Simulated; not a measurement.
# The cost of calculations on InN2H4Cl

InN2H4Cl (SMILES N[NH][InH][Cl]) has 8 atoms, and is taken here as neutral and with spin multiplicity 1. A run at the CCSD(T)/def2-SVP level (92 basis functions) needed 7.5 s, on 2 threads of an Arm Neoverse V2. Every run below took under ten seconds.

Neighbour distances include: In–Cl 2.36 Å, In–N 2.02 Å, N–N 1.39 Å, In–H 1.71 Å. Single points, computed with an electronic-structure code. Settings: core potential. Each run used 2 threads of an Arm Neoverse V2.

| Method | Basis | Energy (hartree) | Correlation energy (hartree) | Wall time | Notes |
| --- | --- | --- | --- | --- | --- |
| MP2 | def2-TZVPP (210 functions) | −760.90265 | −0.90126 | 4.8 s | 11 frozen orbitals |
| CCSD(T) | def2-SVP (92 functions) | −760.31702 | −0.61651 | 7.5 s | 11 frozen orbitals |

No cost ratio is given, since the runs differ in settings.

Another geometry was used too. Neighbour distances include: In–Cl 2.30 Å, In–N 2.18 Å, N–N 1.43 Å, In–H 1.77 Å. Single point, computed with an electronic-structure code. Settings: def2-SVP (92 functions); no search from other starts; core potential. r²SCAN-D4 took 1.6 s on 2 threads of an Arm Neoverse V2. Result: energy −761.97413 hartree, HOMO–LUMO gap 2.31 eV.

The CCSD(T)/def2-SVP run was launched with `dft run input.yaml --threads 2 --pin off --max-ram 5220MiB --events-out events.jsonl --progress --plain --runs-dir runs`.

Each time is the wall time of a single run on a host shared with other jobs, which makes it rough. The program was a development build of December 2026, and later builds may differ in speed. Unless noted, its times include a search for a lower state from other starts. Results belong to these settings; their convergence is not shown here.
